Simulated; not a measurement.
# Timings for C2H3S2: PBE, CCSD(T) and more

C2H3S2 has 7 atoms, and is taken here with a charge of +1 and with spin multiplicity 1. A run at the CCSD(T)/def2-TZVPP level (188 basis functions) needed 44 s, on 2 threads of an Arm Neoverse V2. Every run below took under a minute.

Neighbour distances include: S–S 2.06 Å, C–S 1.57 Å, C–C 1.29 Å, S–H 1.35 Å. Single points, computed with an electronic-structure code. Settings: def2-TZVPP (188 functions). Each run used 2 threads of an Arm Neoverse V2.

| Method | Energy (hartree) | Correlation energy (hartree) | HOMO–LUMO gap (eV) | Wall time | Notes |
| --- | --- | --- | --- | --- | --- |
| PBE-D4 | −873.67755 | – | – | 1.8 s |  |
| r²SCAN-D4 | −874.00855 | – | – | 4.0 s |  |
| B3LYP-D4 | −874.15247 | – | – | 2.4 s |  |
| PBE0-D4 | −873.73584 | – | 4.82 | 2.6 s |  |
| ωB97M-V | −874.02564 | – | – | 8.0 s |  |
| CCSD(T) | −872.98178 | −0.71941 | – | 44 s | 12 frozen orbitals |

With matching settings and hardware, r²SCAN-D4 took about 2.2 times as long as PBE-D4, ωB97M-V about 4.5 times and CCSD(T) about 24 times.

The CCSD(T) run was launched with `dft run in.yaml --threads 2 --pin off --events-out ev --progress --plain --max-ram 4352MiB`.

Each time is the wall time of a single run on a shared host, where other jobs can slow it. The times of the program are those of a development build of December 2026. Unless noted, its times include a search for a lower state from other starts. The results hold for the settings shown, and need not be converged.
